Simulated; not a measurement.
# How long does CCSD(T) take for CH3AlGa?

CH3AlGa (SMILES [AlH2][CH][Ga]) has 6 atoms, and is taken here as neutral and with spin multiplicity 2. A run at the CCSD(T)/def2-SVP level (79 basis functions) took 23 s, on 1 thread of an Intel Xeon Platinum 8259CL (Cascade Lake).

Neighbour distances: Ga–C 2.03 Å, Al–C 1.93 Å, Al–H 1.59 Å, C–H 1.11 Å. Single points, computed with an electronic-structure code. Settings: unrestricted. Each run used 1 thread of an Intel Xeon Platinum 8259CL (Cascade Lake).

| Method | Basis | Energy (hartree) | Correlation energy (hartree) | Wall time | Notes |
| --- | --- | --- | --- | --- | --- |
| MP2 | def2-TZVPP (163 functions) | −2205.15580 | −0.41590 | 43 s | 15 frozen orbitals |
| CCSD(T) | def2-SVP (79 functions) | −2204.76936 | −0.40652 | 23 s | 15 frozen orbitals |

No cost ratio is given, since the runs differ in settings.

Another geometry was used too. Neighbour distances: Ga–C 1.94 Å, Al–C 1.88 Å, Al–H 1.63 Å, C–H 1.11 Å. Single point, run with an electronic-structure code. Settings: def2-TZVPD (161 functions); unrestricted. PBE0 took 68 s on 2 threads of an AMD EPYC (Zen 3). Result: energy −2206.69907 hartree.

Another geometry was used too. Neighbour distances: Ga–C 2.14 Å, Al–C 1.96 Å, Al–H 1.56 to 1.57 Å, C–H 1.12 Å. Single point, computed with an electronic-structure code. Settings: def2-SVP (79 functions); unrestricted; no search from other starts. r²SCAN-D4 took 4.2 s on 1 thread of an Intel Xeon Platinum 8259CL (Cascade Lake). Result: energy −2206.68109 hartree.

The CCSD(T)/def2-SVP run was launched with `dft run input.yaml --threads 1 --pin off --max-ram 2610MiB --events-out events.jsonl --progress --plain --runs-dir runs`.

Times are wall-clock times, each measured once on a shared host, where other jobs can slow it. The times of the program are those of a development build of December 2026. Unless noted, its times include a search for a lower state from other starts. Results belong to these settings; their convergence is not shown here.
